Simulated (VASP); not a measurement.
# NbGa2Al4: results and run times by method

The system is a crystal of composition NbGa2Al4. A run at the r²SCAN level (7 atoms, 6×6×6 k mesh) took 5.7 min in VASP, with 1 MPI rank on an Intel Xeon. Every run below took under ten minutes.

Cell: 7 atoms, space group P6/mmm, edges of 5.450, 5.450 and 5.260 Å, angles of 90°, 90° and 120°, 19.33 Å³ per atom. Single points with forces and stress, run with VASP 6.6.1. Settings: a 6×6×6 k mesh; no spin polarisation.
- PBE (plane waves to 500 eV with PAW (Al, Ga_d, Nb_sv)): 86 s with 1 MPI rank on an AMD EPYC (Zen 5); no gap, pressure −0.1 GPa
- r²SCAN (plane waves to 550 eV with PAW (Al, Ga_d, Nb_sv)): 5.7 min with 1 MPI rank on an Intel Xeon; no gap, pressure −2.0 GPa

No cost ratio is given, since the runs differ in hardware and settings. The time of r²SCAN includes a first step with PBE, which took 92 s.

Each step of the r²SCAN run was launched with `mpirun -np 1 vasp_std > vasp.out`.

Each time is the wall time of a single run on a host shared with other jobs, which makes it rough. The results hold for the settings shown, and need not be converged.
